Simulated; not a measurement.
# LiGeN3H at 3 levels of theory: results, times and hardware

LiGeN3H has 6 atoms, and is taken here with a charge of −1 and with spin multiplicity 1. A run at the CCSD(T)/def2-SVPD level (118 basis functions) finished in 32 s, on 2 threads of an Arm Neoverse V1. Every run below took under a minute.

Neighbour distances include: Ge–N 1.80 Å, Li–Ge 2.54 Å, N–N 1.12 Å, Li–N 1.82 to 2.00 Å. Single points, run with an electronic-structure code. Hardware for each run: 2 threads of an Arm Neoverse V1.

| Method | Basis | Energy (hartree) | Correlation energy (hartree) | HOMO–LUMO gap (eV) | Wall time | Notes |
| --- | --- | --- | --- | --- | --- | --- |
| PBE0 | def2-TZVPD (191 functions) | −2249.02114 | – | 1.52 | 7.2 s | also forces |
| MP2 | def2-TZVPPD (204 functions) | −2247.72592 | −0.89870 | – | 6.6 s | 12 frozen orbitals |
| CCSD(T) | def2-SVPD (118 functions) | −2247.17092 | −0.80709 | – | 32 s | 12 frozen orbitals |

No ratio to PBE0/def2-TZVPD is drawn for MP2/def2-TZVPPD or CCSD(T)/def2-SVPD, since the runs differ in settings. The highest filled level lies above zero in at least one run, where the extra charge is then held only by the finite basis.

The CCSD(T)/def2-SVPD run was launched with `dft run input.yaml --threads 2 --pin off --max-ram 4350MiB --events-out events.jsonl --progress --plain --runs-dir runs`.

Times are wall-clock times, each measured once on a shared host, where other jobs can slow it. The program was a development build of December 2026, and later builds may differ in speed. Unless noted, its times include a search for a lower state from other starts. Results belong to these settings; their convergence is not shown here.
